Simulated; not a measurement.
# The cost of calculations on CHPSnTe

CHPSnTe has 5 atoms, and is taken here as neutral and with spin multiplicity 1. A run at the CCSD(T)/def2-SVP level (89 basis functions) needed 14 s, on 1 thread of an Arm Neoverse V2.

Neighbour distances include: Sn–Te 2.82 Å, Sn–P 2.52 Å, C–Te 2.13 Å, Sn–C 2.67 Å. Single points, run with an electronic-structure code. Settings: core potential. Each run used 1 thread of an Arm Neoverse V2.
- MP2 (def2-TZVPP, 187 functions; 14 frozen orbitals): 9.9 s; energy −860.63416 hartree, correlation energy −1.08166 hartree
- CCSD(T) (def2-SVP, 89 functions; 14 frozen orbitals): 14 s; energy −859.88236 hartree, correlation energy −0.51269 hartree

No cost ratio is given, since the runs differ in settings.

Another geometry was used too. Neighbour distances include: Sn–Te 2.74 Å, Sn–P 2.48 Å, C–Te 2.13 Å, Sn–C 2.64 Å. Single point, computed with an electronic-structure code. Settings: def2-SVP (89 functions); no search from other starts; core potential. r²SCAN-D4 took 3.0 s on 1 thread of an Arm Neoverse V2. Result: energy −862.37670 hartree.

The CCSD(T)/def2-SVP run was launched with `dft run input.yaml --threads 1 --pin off --max-ram 2610MiB --events-out events.jsonl --progress --plain --runs-dir runs`.

Each time is the wall time of a single run on a host shared with other jobs, which makes it rough. The times of the program are those of a development build of December 2026. Unless noted, its times include a search for a lower state from other starts. The results hold for the settings shown, and need not be converged.
